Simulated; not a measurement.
# How long does CCSD(T) take for LiN?

LiN has 2 atoms, and is taken here as neutral and with spin multiplicity 1. A run at the CCSD(T)/def2-QZVPP level (92 basis functions) finished in 2.2 s, on 1 thread of an Arm Neoverse V2. Every run below took under a minute.

Neighbour distances: Li–N 1.83 Å. Single points, computed with an electronic-structure code. Settings: def2-QZVPP (92 functions). Hardware for each run: 1 thread of an Arm Neoverse V2.

| Method | Energy (hartree) | Correlation energy (hartree) | Wall time | Notes |
| --- | --- | --- | --- | --- |
| BLYP | −62.13562 | – | 11 s | unrestricted |
| PBE | −62.05121 | – | 11 s | unrestricted |
| B97M-V | −62.15320 | – | 25 s | unrestricted |
| r²SCAN | −62.10938 | – | 19 s | unrestricted |
| HF | −61.81421 | – | 1.7 s | unrestricted |
| B3LYP | −62.15308 | – | 7.0 s | unrestricted |
| PBE0 | −62.05721 | – | 4.0 s | unrestricted |
| ωB97M-V | −62.11345 | – | 15 s | unrestricted |
| B2PLYP | −62.08923 | – | 7.0 s | 2 frozen orbitals; unrestricted |
| CCSD(T) | −61.95735 | −0.20928 | 2.2 s | 2 frozen orbitals |

No ratio to PBE is drawn for the higher levels, because of different settings or searches for a lower state. ⟨S²⟩ of the unrestricted determinant reaches 1.01, against 0.00 for a pure spin state.

The CCSD(T) run was launched with `dft run in.yaml --threads 1 --pin off --events-out ev --progress --plain --max-ram 2393MiB`.

Times are wall-clock times, each measured once on a shared host, where other jobs can slow it. The program was a development build of December 2026, and later builds may differ in speed. Unless noted, its times include a search for a lower state from other starts. Results belong to these settings; their convergence is not shown here.
